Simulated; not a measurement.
# Timings for C10H8: PBE, B3LYP and more

C10H8 has 18 atoms, and is taken here with a charge of +1 and with spin multiplicity 2. A run at the B3LYP-D4/def2-TZVPP level (422 basis functions) needed 7.4 s, on 8 threads of an AMD EPYC 9R45 (Zen 5). Every run below took under a minute.

Neighbour distances: C–C 1.38 to 1.44 Å, C–H 1.08 to 1.09 Å. Single points, run with an electronic-structure code. Settings: def2-TZVPP (422 functions); unrestricted. Each one ran with 8 threads of an AMD EPYC 9R45 (Zen 5).
- LDA: 3.1 s; energy −382.14722 hartree
- PBE-D4: 4.7 s; energy −385.22719 hartree
- r²SCAN-D4: 7.9 s; energy −385.49312 hartree
- B3LYP-D4: 7.4 s; energy −385.74956 hartree
- PBE0-D4: 7.1 s; energy −385.26002 hartree
- ωB97M-V: 17 s; energy −385.54715 hartree

No ratio to PBE-D4 is drawn for the higher levels, because of searches for a lower state.

The B3LYP-D4 run was launched with `dft run input.yaml --threads 8 --pin off --max-ram 22528MiB --backend cpu --events-out ev --progress --plain --runs-dir out`.

Each time is the wall time of a single run on a host shared with other jobs, which makes it rough. The times of the program are those of a development build of December 2026. Unless noted, its times include a search for a lower state from other starts. The results hold for the settings shown, and need not be converged.
